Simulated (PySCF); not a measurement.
# Timings for C2H10GaN: PBE, B3LYP and more

C2H10GaN (SMILES C[CH2][GaH2-][NH3+]) has 14 atoms, and is taken here as neutral and with spin multiplicity 1. An NMR calculation at the B3LYP/pcSseg-1 level (142 basis functions) finished in 23 s in PySCF, on 1 thread of an Arm Neoverse N1. Every run below took under a minute.

Neighbour distances include: Ga–N 2.16 Å, Ga–C 2.00 Å, C–C 1.53 Å, Ga–H 1.59 Å. NMR calculations, run with PySCF 2.14.0 (with in-house routines). Settings: pcSseg-1 (142 functions); density fitting. Each run used 1 thread of an Arm Neoverse N1.

| Method | Mean C shielding (ppm) | Mean H shielding (ppm) | HOMO–LUMO gap (eV) | Wall time |
| --- | --- | --- | --- | --- |
| LDA | 171.1 | 29.00 | 4.69 | 24 s |
| PBE | 169.1 | 29.45 | 4.74 | 30 s |
| B3LYP | 168.7 | 29.67 | 6.25 | 23 s |
| PBE0 | 175.4 | 29.59 | 6.82 | 22 s |
| WP04 | 160.7 | 30.01 | 6.31 | 22 s |

With matching settings and hardware, PBE0 took about 0.74 times as long as PBE. A ratio under one can come from fewer iterations or a quieter host.

Each time is the wall time of a single run on a host shared with other jobs, which makes it rough. The results hold for the settings shown, and need not be converged.
